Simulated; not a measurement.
# How long does CCSD(T) take for C3H4F3NOS?

C3H4F3NOS (SMILES NC(=O)CSC(F)(F)F) has 13 atoms, and is taken here as neutral and with spin multiplicity 1. A run at the CCSD(T)/def2-SVP level (150 basis functions) took 3.4 min, on 2 threads of an Arm Neoverse N1. Every run below took under five minutes.

Neighbour distances include: C–S 1.83 Å, C–F 1.33 to 1.34 Å, C–O 1.21 Å, C–N 1.36 Å. Single points, computed with an electronic-structure code. Each run used 2 threads of an Arm Neoverse N1.

| Method | Basis | Energy (hartree) | Correlation energy (hartree) | Wall time | Notes |
| --- | --- | --- | --- | --- | --- |
| MP2 | def2-TZVPP (346 functions) | −943.18999 | −1.83560 | 38 s | 13 frozen orbitals |
| CCSD(T) | def2-SVP (150 functions) | −942.05981 | −1.50887 | 3.4 min | 13 frozen orbitals |

No cost ratio is given, since the runs differ in settings.

Another geometry was used too. Neighbour distances include: C–S 1.82 to 1.83 Å, C–F 1.32 to 1.34 Å, C–O 1.20 Å, C–N 1.35 Å. Single point, computed with an electronic-structure code. Settings: def2-SVP (150 functions); no search from other starts. r²SCAN-D4 took 7.8 s on 2 threads of an Arm Neoverse N1. Result: energy −943.62475 hartree, HOMO–LUMO gap 5.01 eV.

The CCSD(T)/def2-SVP run was launched with `dft run input.yaml --threads 2 --pin off --max-ram 5220MiB --events-out events.jsonl --progress --plain --runs-dir runs`.

Each time is the wall time of a single run on a shared host, where other jobs can slow it. The program was a development build of December 2026, and later builds may differ in speed. Unless noted, its times include a search for a lower state from other starts. The results hold for the settings shown, and need not be converged.
